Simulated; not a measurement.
# C5H9NS: results and run times by method

C5H9NS (SMILES CC(=S)N1CCC1) has 16 atoms, and is taken here as neutral and with spin multiplicity 1. A run at the r²SCAN-D4/def2-SVP level (147 basis functions) needed 2.0 s, on 4 threads of an Arm Neoverse V2. Every run below took under ten seconds.

Neighbour distances: C–S 1.65 Å, C–N 1.33 to 1.45 Å, C–C 1.50 to 1.54 Å, C–H 1.09 Å. Single points, run with an electronic-structure code. Each one ran with 4 threads of an Arm Neoverse V2.
- r²SCAN-D4 (def2-SVP, 147 functions; no search from other starts): 2.0 s; energy −648.38521 hartree
- HF (STO-3G, 48 functions): 0.18 s; energy −639.14059 hartree

No ratio is drawn from the two times, since the runs differ in settings.

The r²SCAN-D4/def2-SVP run was launched with `dft run input.yaml --threads 4 --pin off --max-ram 7830MiB --events-out events.jsonl --progress --plain --runs-dir runs`.

Each time is the wall time of a single run on a host shared with other jobs, which makes it rough. The program was a development build of December 2026, and later builds may differ in speed. Unless noted, its times include a search for a lower state from other starts. Results belong to these settings; their convergence is not shown here.
